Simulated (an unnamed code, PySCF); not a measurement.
How long does CCSD(T) take for CH8Si2?

CH8Si2 has 11 atoms, and is taken here as neutral and with spin multiplicity 1. A run at the CCSD(T)/def2-TZVPP level (227 basis functions) finished in 41 s in the unnamed code, on 4 threads of an Intel Xeon at 2.5 GHz, building on an earlier run.

Neighbour distances: Si–Si 2.35 Å, Si–C 1.89 Å, Si–H 1.50 Å, C–H 1.10 Å. Single points, computed with the unnamed code. Each run used 4 threads of an Intel Xeon at 2.5 GHz.

Method      Basis                       Energy (hartree)  Correlation energy (hartree)  HOMO–LUMO gap (eV)  Dipole (D)  Wall time  Notes
LDA         def2-TZVP (153 functions)   −619.16572        –                             6.12                –           1.0 s      no search from other starts; started from an earlier run
PBE-D4      def2-TZVP (153 functions)   −621.56534        –                             6.22                0.95        2.2 s      no search from other starts; started from an earlier run; also forces
B97M-V      def2-TZVP (153 functions)   −621.78382        –                             6.62                –           6.0 s      no search from other starts; started from an earlier run
r²SCAN-D4   def2-TZVP (153 functions)   −621.84914        –                             6.81                –           2.6 s      no search from other starts; started from an earlier run
HF          6-31G (51 functions)        −620.24795        –                             14.25               –           0.46 s     no search from other starts
B3LYP-D4    def2-TZVP (153 functions)   −621.99689        –                             7.76                –           2.3 s      no search from other starts; started from an earlier run
PBE0-D4     def2-TZVP (153 functions)   −621.63731        –                             8.15                –           1.9 s      no search from other starts; started from an earlier run
r²SCAN0-D4  def2-TZVP (153 functions)   −621.84085        –                             8.52                –           3.8 s      no search from other starts; started from an earlier run
MP2         def2-TZVP (153 functions)   −620.84011        −0.41567                      –                   –           1.7 s      11 frozen orbitals; no search from other starts; started from an earlier run
RPA@PBE     def2-TZVP (153 functions)   −621.18156        −0.80012                      –                   –           3.0 s      11 frozen orbitals; no search from other starts; started from an earlier run
CCSD(T)     def2-TZVPP (227 functions)  −620.94413        −0.51781                      –                   –           41 s       11 frozen orbitals; no search from other starts; started from an earlier run
CCSDT       STO-3G (31 functions)       −613.47722        −0.19325                      –                   –           1.1 s      11 frozen orbitals

No ratio to PBE-D4/def2-TZVP is drawn for the higher levels, since the runs differ in settings.

Neighbour distances: Si–Si 2.35 Å, Si–C 1.89 Å, Si–H 1.50 Å, C–H 1.10 Å. NMR calculations, run with PySCF 2.14.0 (with in-house routines). Settings: pcSseg-2 (234 functions); density fitting. Hardware for each run: 1 thread of an Arm Neoverse V2.

Method  Mean C shielding (ppm)  Mean H shielding (ppm)  HOMO–LUMO gap (eV)
PBE     188.6                   28.69                   6.15
B3LYP   188.0                   28.99                   7.63

Another geometry was used too. Neighbour distances: Si–Si 2.34 Å, Si–C 1.88 Å, Si–H 1.49 Å, C–H 1.09 Å. The geometry need not be a minimum. Single points, run with the unnamed code. Settings: def2-TZVPP (227 functions). Each run used 8 threads of an Arm Neoverse V2.

Method    Energy (hartree)  Wall time  Notes
PBE-D4    −621.56721        0.70 s
PBE-QIDH  −621.45772        1.6 s      11 frozen orbitals

No cost ratio is given, because of a very short run.

The CCSD(T)/def2-TZVPP run was launched with:
    dft run in.yaml --threads 4 --pin off --events-out ev --progress --plain --max-ram 3916MiB

Times are wall-clock times, each measured once on a host shared with other jobs, which makes it rough. The times of the unnamed code are those of a development build of December 2026. Unless noted, its times include a search for a lower state from other starts. Results belong to these settings; their convergence is not shown here.
